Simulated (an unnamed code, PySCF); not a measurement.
# How long does CCSD(T) take for C4H4N2O3?

C4H4N2O3 (SMILES CC(=O)Oc1ncon1) has 13 atoms, and is taken here as neutral and with spin multiplicity 1. A run at the CCSD(T)/def2-SVP level (146 basis functions) finished in 50 s in the unnamed code, on 4 threads of an Arm Neoverse V1.

Neighbour distances include: N–O 1.39 Å, C–O 1.19 to 1.39 Å, C–N 1.29 to 1.37 Å, C–C 1.50 Å. Single points, run with the unnamed code. Each one ran with 4 threads of an Arm Neoverse V1.

| Method | Basis | Energy (hartree) | Correlation energy (hartree) | Wall time | Notes |
| --- | --- | --- | --- | --- | --- |
| MP2 | def2-TZVPP (335 functions) | −489.14609 | −1.70932 | 9.9 s | 9 frozen orbitals |
| CCSD(T) | def2-SVP (146 functions) | −488.32334 | −1.46526 | 50 s | 9 frozen orbitals |

No ratio is drawn from the two times, since the runs differ in settings.

Another geometry was used too. Neighbour distances include: N–O 1.35 Å, C–O 1.19 to 1.38 Å, C–N 1.29 to 1.36 Å, C–C 1.50 Å. TDDFT calculation with polarisability and fields on a grid, run with PySCF 2.14.0 (with in-house routines). Settings: def2-SVPD (221 functions); density fitting; PBE0 (6 singlets and 2 triplets). Result: lowest singlet excitation 5.68 eV, HOMO–LUMO gap 7.33 eV.

Neighbour distances include: N–O 1.35 Å, C–O 1.19 to 1.38 Å, C–N 1.29 to 1.36 Å, C–C 1.50 Å. Single point, run with the unnamed code. Settings: def2-SVP (146 functions); no search from other starts. r²SCAN-D4 took 2.0 s on 4 threads of an Arm Neoverse V1. Result: energy −489.34490 hartree.

The CCSD(T)/def2-SVP run was launched with `dft run input.yaml --threads 4 --pin off --max-ram 7830MiB --events-out events.jsonl --progress --plain --runs-dir runs`.

Each time is the wall time of a single run on a shared host, where other jobs can slow it. The unnamed code was a development build of December 2026, and later builds may differ in speed. Unless noted, its times include a search for a lower state from other starts. The results hold for the settings shown, and need not be converged.
